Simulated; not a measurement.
# What MP2 and PBE0 cost for CH3N2

CH3N2 (SMILES [NH]C=N) has 6 atoms, and is taken here as neutral and with spin multiplicity 2. A geometry optimisation at the PBE0-D4/def2-SVP level (57 basis functions) finished in 35 s, on 1 thread of an Intel Xeon at 2.5 GHz (Skylake/Cascade Lake).

Neighbour distances at the start: C–N 1.33 Å, N–H 1.04 Å, C–H 1.12 Å. Geometry optimisations, computed with an electronic-structure code. Settings: unrestricted. Each one ran with 1 thread of an Intel Xeon at 2.5 GHz (Skylake/Cascade Lake).

| Method | Basis | Energy (hartree) | Correlation energy (hartree) | Dipole (D) | Wall time |
| --- | --- | --- | --- | --- | --- |
| PBE0-D4 | def2-SVP (57 functions) | −149.05476 | – | 1.77 | 35 s |
| MP2 | def2-TZVP | −149.02779 | −0.50153 | – | 2.2 min |

No cost ratio is given, since the runs differ in settings. ⟨S²⟩ of the unrestricted determinant reaches 0.97, against 0.75 for a pure spin state.

The PBE0-D4/def2-SVP run was launched with `dft run input.yaml --threads 1 --pin off --max-ram 2560MiB --backend cpu --events-out ev --progress --plain --runs-dir out`.

Each time is the wall time of a single run on a shared host, where other jobs can slow it. The times of the program are those of a development build of December 2026. Unless noted, its times include a search for a lower state from other starts. Results belong to these settings; their convergence is not shown here.
